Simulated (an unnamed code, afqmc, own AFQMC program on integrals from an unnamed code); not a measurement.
# What PBE and CCSD(T) cost for C2H8GaOSi

C2H8GaOSi has 13 atoms, and is taken here as neutral and with spin multiplicity 2. A run at the CCSD(T)/def2-TZVPP level (295 basis functions) needed 35 s in the unnamed code, on one NVIDIA H100 GPU and 1 thread of an AMD EPYC 7R13 (Zen 3).

Neighbour distances include: Ga–O 1.81 Å, Ga–C 2.03 Å, Si–O 1.65 Å, C–C 1.52 Å. Single points, computed with the unnamed code. Settings: unrestricted. Each one ran with one NVIDIA H100 GPU and 1 thread of an AMD EPYC 7R13 (Zen 3).

| Method | Basis | Energy (hartree) | Correlation energy (hartree) | Wall time | Notes |
| --- | --- | --- | --- | --- | --- |
| PBE | def2-TZVP (226 functions) | −2370.05951 | – | 3.2 s |  |
| r²SCAN | def2-TZVP (226 functions) | −2370.57895 | – | 2.8 s |  |
| B3LYP | def2-TZVP (226 functions) | −2370.78600 | – | 2.5 s |  |
| PBE0 | def2-TZVP (226 functions) | −2370.14320 | – | 3.2 s |  |
| ωB97M-V | def2-TZVP (226 functions) | −2370.49810 | – | 5.5 s |  |
| B2PLYP | def2-TZVP (226 functions) | −2370.03599 | – | 2.9 s | 22 frozen orbitals |
| MP2 | def2-QZVPP (570 functions) | −2368.45019 | −0.82862 | 13 s | 22 frozen orbitals |
| CCSD(T) | def2-TZVPP (295 functions) | −2368.42009 | −0.85564 | 35 s | 22 frozen orbitals |

No ratio to PBE/def2-TZVP is drawn for the higher levels, because of different settings or searches for a lower state.

The geometry is the same as above. Single point, run with afqmc (an in-house AFQMC program). Settings: def2-SVP (132 functions); unrestricted; 29 correlated electrons; integrals made beforehand. AFQMC/HF (phaseless, with the HF trial state; statistical error 1.59 millihartree) result: energy −2367.73486 hartree.

The CCSD(T)/def2-TZVPP run was launched with `dft run in.yaml --threads 1 --pin off --events-out ev --progress --plain --max-ram 16896MiB --backend cuda --devices 0, --max-vram 18GiB`.

Each time is the wall time of a single run on a shared host, where other jobs can slow it. Other jobs may have used the GPU too. The times of the unnamed code are those of a development build of December 2026. Unless noted, its times include a search for a lower state from other starts. The results hold for the settings shown, and need not be converged.
